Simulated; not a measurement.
# What LDA and CCSD(T) cost for CH8SeSi2

CH8SeSi2 (SMILES C[SiH2][Se][SiH3]) has 12 atoms, and is taken here as neutral and with spin multiplicity 1. A run at the CCSD(T)/def2-TZVPP level (275 basis functions) needed 4.9 min, on 4 threads of an Arm Neoverse V2. Every run below took under ten minutes.

Neighbour distances: Si–Se 2.27 to 2.29 Å, Si–C 1.86 Å, Si–H 1.48 to 1.49 Å, C–H 1.09 Å. Single points, computed with an electronic-structure code. Each run used 4 threads of an Arm Neoverse V2.

| Method | Basis | Energy (hartree) | Correlation energy (hartree) | HOMO–LUMO gap (eV) | Dipole (D) | Wall time | Notes |
| --- | --- | --- | --- | --- | --- | --- | --- |
| LDA | def2-TZVPP (275 functions) | −3017.37017 | – | 4.74 | – | 1.8 s |  |
| revPBE-D4 | def2-TZVPP (275 functions) | −3023.24028 | – | 4.96 | – | 3.0 s |  |
| B97M-V | def2-TZVPP (275 functions) | −3022.96286 | – | 5.52 | – | 14 s |  |
| r²SCAN-D4 | def2-TZVPP (275 functions) | −3023.45899 | – | 5.53 | 1.54 | 7.0 s | also forces |
| HF | def2-TZVPD (252 functions) | −3020.33265 | – | – | – | 2.1 s |  |
| HSE06-D4 | def2-TZVPP (275 functions) | −3022.96085 | – | 6.09 | – | 5.5 s |  |
| PBE0-D4 | def2-TZVPP (275 functions) | −3022.97482 | – | 6.85 | – | 5.5 s |  |
| r²SCAN0-D4 | def2-TZVPP (275 functions) | −3023.44468 | – | 7.24 | – | 8.5 s |  |
| PBE-QIDH | def2-TZVPP (275 functions) | −3022.47609 | – | – | – | 8.5 s | 20 frozen orbitals |
| MP2 | def2-QZVPP (526 functions) | −3021.44444 | −1.04332 | – | – | 36 s | 20 frozen orbitals |
| RPA@PBE | def2-TZVPP (275 functions) | −3021.50431 | −1.23214 | – | – | 7.5 s | 20 frozen orbitals |
| CCSD(T) | def2-TZVPP (275 functions) | −3021.12668 | −0.79286 | – | – | 4.9 min | 20 frozen orbitals |

With matching settings and hardware, PBE-QIDH/def2-TZVPP took about 4.9 times as long as LDA/def2-TZVPP, RPA@PBE/def2-TZVPP about 4.3 times and CCSD(T)/def2-TZVPP about 170 times. No ratio to LDA/def2-TZVPP is drawn for r²SCAN-D4/def2-TZVPP or MP2/def2-QZVPP, since the runs differ in settings.

The CCSD(T)/def2-TZVPP run was launched with `dft run in.yaml --threads 4 --pin off --events-out ev --progress --plain --max-ram 10444MiB`.

Each time is the wall time of a single run on a shared host, where other jobs can slow it. The times of the program are those of a development build of December 2026. Unless noted, its times include a search for a lower state from other starts. The results hold for the settings shown, and need not be converged.
